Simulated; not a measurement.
# What PBE and CCSDT(Q) cost for CFGe

CFGe has 3 atoms, and is taken here with a charge of +1 and with spin multiplicity 3, which need not be its ground state. A run at the CCSDT(Q)/cc-pVTZ level (103 basis functions) took 1.7 min, on one NVIDIA H100 GPU and 2 threads of an AMD EPYC 7R13 (Zen 3). Every run below took under five minutes.

Neighbour distances: Ge–F 1.75 Å, Ge–C 1.97 Å. Single points, computed with an electronic-structure code.

| Method | Basis | Energy (hartree) | Correlation energy (hartree) | Wall time | Hardware | Notes |
| --- | --- | --- | --- | --- | --- | --- |
| PBE | cc-pVTZ (103 functions) | −2214.06973 | – | 11 s | 1 × NVIDIA H100 + 2 threads, AMD EPYC 7R13 (Zen 3) | unrestricted |
| r²SCAN | cc-pVTZ (103 functions) | −2214.44961 | – | 18 s | 1 × NVIDIA H100 + 2 threads, AMD EPYC 7R13 (Zen 3) | unrestricted; also forces |
| HF | cc-pVTZ (103 functions) | −2212.31234 | – | 25 s | 1 thread, AMD EPYC 7R13 (Zen 3) | unrestricted |
| B3LYP | cc-pVTZ (103 functions) | −2214.56824 | – | 6.0 s | 1 × NVIDIA H100 + 2 threads, AMD EPYC 7R13 (Zen 3) | unrestricted |
| PBE0 | cc-pVTZ (103 functions) | −2214.11139 | – | 14 s | 1 × NVIDIA H100 + 2 threads, AMD EPYC 7R13 (Zen 3) | unrestricted; also forces |
| r²SCANh | cc-pVTZ (103 functions) | −2214.43118 | – | 18 s | 1 × NVIDIA H100 + 2 threads, AMD EPYC 7R13 (Zen 3) | unrestricted |
| B2PLYP | cc-pVTZ (103 functions) | −2214.02759 | – | 11 s | 1 × NVIDIA H100 + 2 threads, AMD EPYC 7R13 (Zen 3) | 16 frozen orbitals; unrestricted |
| MP2 | 6-31G* (65 functions) | −2212.22364 | −0.28914 | 6.5 s | 1 thread, AMD EPYC 9R14 (Zen 4) | 16 frozen orbitals; unrestricted |
| RPA@PBE | cc-pVTZ (103 functions) | −2212.95995 | −0.72182 | 20 s | 1 × NVIDIA H100 + 2 threads, AMD EPYC 7R13 (Zen 3) | 16 frozen orbitals; unrestricted |
| CCSD(T) | cc-pVTZ (103 functions) | −2212.76216 | −0.45814 | 30 s | 1 × NVIDIA H100 + 2 threads, AMD EPYC 7R13 (Zen 3) | 16 frozen orbitals; restricted open-shell; also forces |
| CCSDT(Q) | cc-pVTZ (103 functions) | −2212.76579 | −0.45409 | 1.7 min | 1 × NVIDIA H100 + 2 threads, AMD EPYC 7R13 (Zen 3) | 16 frozen orbitals; unrestricted |
| CCSDTQ | STO-3G (28 functions) | −2186.92809 | −0.13543 | 1.7 min | 1 thread, AMD EPYC 9R14 (Zen 4) | 16 frozen orbitals; restricted open-shell; no search from other starts |

No ratio to PBE/cc-pVTZ is drawn for the higher levels, because of different hardware or settings or searches for a lower state. ⟨S²⟩ of the unrestricted determinant reaches 2.60, against 2.00 for a pure spin state. The T1 diagnostic reaches 0.083, so coupled cluster is less dependable here than usual.

The CCSDT(Q)/cc-pVTZ run was launched with `dft run in.yaml --threads 2 --pin off --events-out ev --progress --plain --max-ram 24576MiB --backend cuda --devices 0, --max-vram 18GiB`.

Each time is the wall time of a single run on a host shared with other jobs, which makes it rough. Other jobs may have used the GPU too. The times of the program are those of a development build of December 2026. Unless noted, its times include a search for a lower state from other starts. Results belong to these settings; their convergence is not shown here.
